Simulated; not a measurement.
# What PBE and r²SCAN cost for Ta2MoIr

The system is a crystal of composition Ta2MoIr. A relaxation of cell and atoms at the r²SCAN level (4 atoms, 12×12×12 k mesh) finished in 79 s, on 1 thread of an Arm Neoverse V2. Every run below took under five minutes.

Starting cell: 4 atoms, space group Fm-3m, edges of 4.521 Å, angles of 60°, 16.33 Å³ per atom. Relaxations of cell and atoms, run with an electronic-structure code. Settings: a 12×12×12 k mesh; no spin polarisation.

| Method | Basis | Relaxed volume (Å³/atom) | Gap (eV) | Wall time | Hardware |
| --- | --- | --- | --- | --- | --- |
| PBE | PAW, 420 eV | 16.50 | none | 44 s | 1 thread, Arm Neoverse V1 |
| r²SCAN | PAW, 500 eV | 16.26 | none | 79 s | 1 thread, Arm Neoverse V2 |

No cost ratio is given, since the runs differ in hardware and settings.

The r²SCAN run was launched with `dft run input.yaml --threads 1 --pin off --max-ram 2560MiB --backend cpu --events-out ev --progress --plain --runs-dir out`.

Each time is the wall time of a single run on a shared host, where other jobs can slow it. The program was a development build of December 2026, and later builds may differ in speed. Results belong to these settings; their convergence is not shown here.
